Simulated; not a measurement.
# The cost of calculations on C4H7F2NO

C4H7F2NO (SMILES CNC(=O)C(C)(F)F) has 15 atoms, and is taken here as neutral and with spin multiplicity 1. A run at the CCSD(T)/def2-SVP level (147 basis functions) finished in 55 s, on 4 threads of an Arm Neoverse V1. Every run below took under a minute.

Neighbour distances include: C–F 1.36 to 1.37 Å, C–O 1.21 Å, C–N 1.35 to 1.44 Å, C–C 1.50 to 1.54 Å. Single points, computed with an electronic-structure code. Each run used 4 threads of an Arm Neoverse V1.
- MP2 (def2-TZVPP, 346 functions; 8 frozen orbitals): 11 s; energy −485.55809 hartree, correlation energy −1.59721 hartree
- CCSD(T) (def2-SVP, 147 functions; 8 frozen orbitals): 55 s; energy −484.73285 hartree, correlation energy −1.34666 hartree

No cost ratio is given, since the runs differ in settings.

Another geometry was used too. Neighbour distances include: C–F 1.37 Å, C–O 1.21 Å, C–N 1.34 to 1.44 Å, C–C 1.51 to 1.55 Å. Single point, run with an electronic-structure code. Settings: def2-SVP (147 functions); no search from other starts. r²SCAN-D4 took 2.1 s on 4 threads of an Arm Neoverse V1. Result: energy −485.71652 hartree.

The CCSD(T)/def2-SVP run was launched with `dft run input.yaml --threads 4 --pin off --max-ram 7830MiB --events-out events.jsonl --progress --plain --runs-dir runs`.

Each time is the wall time of a single run on a host shared with other jobs, which makes it rough. The program was a development build of December 2026, and later builds may differ in speed. Unless noted, its times include a search for a lower state from other starts. Results belong to these settings; their convergence is not shown here.
